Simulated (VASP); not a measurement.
The cost of calculations on TcRu

The system is a crystal of composition TcRu. A run at the r²SCAN level (2 atoms, 12×12×7 k mesh) needed 92 s in VASP, with 1 MPI rank on an Intel Xeon Platinum 8559C (Emerald Rapids). Every run below took under five minutes.

Cell: 2 atoms, space group P-6m2, edges of 2.725, 2.725 and 4.313 Å, angles of 90°, 90° and 120°, 13.87 Å³ per atom. Single points with forces and stress, run with VASP 6.6.1. Settings: plane waves to 520 eV with PAW (Ru_pv, Tc_pv); no spin polarisation.

Method  k mesh   Gap (eV)  Pressure (GPa)  Wall time  Hardware                                                Notes
PBE     11×11×6  none      4.1             14 s       1 MPI rank, Intel Xeon 6975P-C (Granite Rapids)         also fields on a grid
PBEsol  14×14×8  none      −5.9            26 s       1 MPI rank, AMD EPYC 9R14 (Zen 4)                       also fields on a grid
r²SCAN  12×12×7  none      0.0             92 s       1 MPI rank, Intel Xeon Platinum 8559C (Emerald Rapids)

No ratio to PBE is drawn for r²SCAN, since the runs differ in hardware and settings. The time of r²SCAN includes a first step with PBE, which took 21 s.

Each step of the r²SCAN run was launched with:
    mpirun -np 1 vasp_std > vasp.out

Each time is the wall time of a single run on a host shared with other jobs, which makes it rough. The results hold for the settings shown, and need not be converged.
